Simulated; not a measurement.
# Si2NH6Br at 11 levels of theory: results, times and hardware

Si2NH6Br (SMILES N[SiH]([SiH3])Br) has 10 atoms, and is taken here as neutral and with spin multiplicity 1. A run at the CCSD(T)/def2-TZVPP level (247 basis functions) finished in 89 s, on 4 threads of an Intel Xeon at 2.8 GHz. Every run below took under five minutes.

Neighbour distances include: Si–Br 2.26 Å, Si–Si 2.34 Å, Si–N 1.71 Å, Si–H 1.48 to 1.49 Å. Single points, run with an electronic-structure code. Hardware for each run: 4 threads of an Intel Xeon at 2.8 GHz.

| Method | Basis | Energy (hartree) | Correlation energy (hartree) | HOMO–LUMO gap (eV) | Dipole (D) | Wall time | Notes |
| --- | --- | --- | --- | --- | --- | --- | --- |
| LDA | def2-TZVPP (247 functions) | −3205.25047 | – | 5.34 | – | 1.1 s |  |
| BLYP-D4 | def2-TZVPP (247 functions) | −3211.62965 | – | 5.38 | – | 1.6 s |  |
| B97M-V | def2-TZVPP (247 functions) | −3211.00239 | – | 5.86 | – | 6.5 s |  |
| r²SCAN-D4 | def2-TZVPP (247 functions) | −3211.52468 | – | 5.97 | 2.11 | 3.5 s | also forces |
| CAM-B3LYP-D4 | def2-TZVPP (247 functions) | −3211.74110 | – | 9.74 | – | 3.2 s |  |
| HSE06-D4 | def2-TZVPP (247 functions) | −3211.00933 | – | 6.68 | – | 3.0 s |  |
| PBE0-D4 | def2-TZVPP (247 functions) | −3211.02182 | – | 7.45 | – | 2.9 s |  |
| B2PLYP | def2-TZVPP (247 functions) | −3210.94895 | – | – | – | 4.5 s | 20 frozen orbitals |
| MP2 | def2-QZVPP (466 functions) | −3209.51607 | −1.09273 | – | – | 18 s | 20 frozen orbitals |
| RPA@PBE | def2-TZVPP (247 functions) | −3209.53337 | −1.24013 | – | – | 3.9 s | 20 frozen orbitals |
| CCSD(T) | def2-TZVPP (247 functions) | −3209.16847 | −0.81543 | – | – | 89 s | 20 frozen orbitals |

At the same numerical settings on the same kind of machine, B2PLYP/def2-TZVPP took about 4.1 times as long as LDA/def2-TZVPP, RPA@PBE/def2-TZVPP about 3.5 times and CCSD(T)/def2-TZVPP about 81 times. No ratio to LDA/def2-TZVPP is drawn for r²SCAN-D4/def2-TZVPP or MP2/def2-QZVPP, since the runs differ in settings.

The CCSD(T)/def2-TZVPP run was launched with `dft run in.yaml --threads 4 --pin off --events-out ev --progress --plain --max-ram 10444MiB`.

Times are wall-clock times, each measured once on a host shared with other jobs, which makes it rough. The times of the program are those of a development build of December 2026. Unless noted, its times include a search for a lower state from other starts. Results belong to these settings; their convergence is not shown here.
